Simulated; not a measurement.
Yb5PdB at 3 levels of theory: results, times and hardware

The system is a crystal of composition Yb5PdB. A run at the r²SCAN level (7 atoms, 8×8×6 k mesh) needed 5.6 min, on 1 thread of an AMD EPYC 7R43 (Zen 3). Every run below took under ten minutes.

Cell: 7 atoms, space group P4/mmm, edges of 4.494, 4.494 and 8.426 Å, angles of 90°, 24.31 Å³ per atom. Single points with forces, stress, bands on a path, DOS, Bader charges and populations, computed with an electronic-structure code. Settings: an 8×8×6 k mesh; no spin polarisation. Hardware for each run: 1 thread of an AMD EPYC 7R43 (Zen 3).

Method  Basis        Gap (eV)  Pressure (GPa)  Largest force (eV/Å)  Wall time  Notes
PBE     PAW, 420 eV  none      0.0             0.003                 3.3 min    also fields on a grid
PBEsol  PAW, 420 eV  none      −3.0            0.014                 3.1 min
r²SCAN  PAW, 500 eV  none      −1.3            0.040                 5.6 min    also fields on a grid

No ratio to PBE is drawn for r²SCAN, since the runs differ in settings.

The r²SCAN run was launched with:
    dft run input.yaml --threads 1 --pin off --max-ram 2560MiB --backend cpu --events-out ev --progress --plain --runs-dir out

Each time is the wall time of a single run on a shared host, where other jobs can slow it. The program was a development build of December 2026, and later builds may differ in speed. Results belong to these settings; their convergence is not shown here.
